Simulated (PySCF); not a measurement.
C3H10Ge2O at 2 levels of theory: results, times and hardware

C3H10Ge2O (SMILES [GeH3][O]C1[CH2][GeH2][CH2]1) has 16 atoms, and is taken here as neutral and with spin multiplicity 1. An NMR calculation at the PBE0/pcSseg-1 level (200 basis functions) took 79 s in PySCF, on 1 thread of an Intel Xeon at 2.5 GHz. Every run below took under five minutes.

Neighbour distances include: Ge–O 1.79 Å, Ge–C 1.97 to 1.98 Å, C–O 1.40 Å, C–C 1.54 to 1.55 Å. NMR calculations, computed with PySCF 2.14.0 (with in-house routines). Settings: pcSseg-1 (200 functions); density fitting. Each one ran with 1 thread of an Intel Xeon at 2.5 GHz.

Method  Mean C shielding (ppm)  Mean H shielding (ppm)  HOMO–LUMO gap (eV)  Wall time  Notes
KT3     137.7                   27.92                   5.74                1.9 min
PBE0    141.7                   27.80                   8.00                79 s       continuum solvent, dimethylsulfoxide

No cost ratio is given, since the runs differ in settings.

Times are wall-clock times, each measured once on a shared host, where other jobs can slow it. The results hold for the settings shown, and need not be converged.
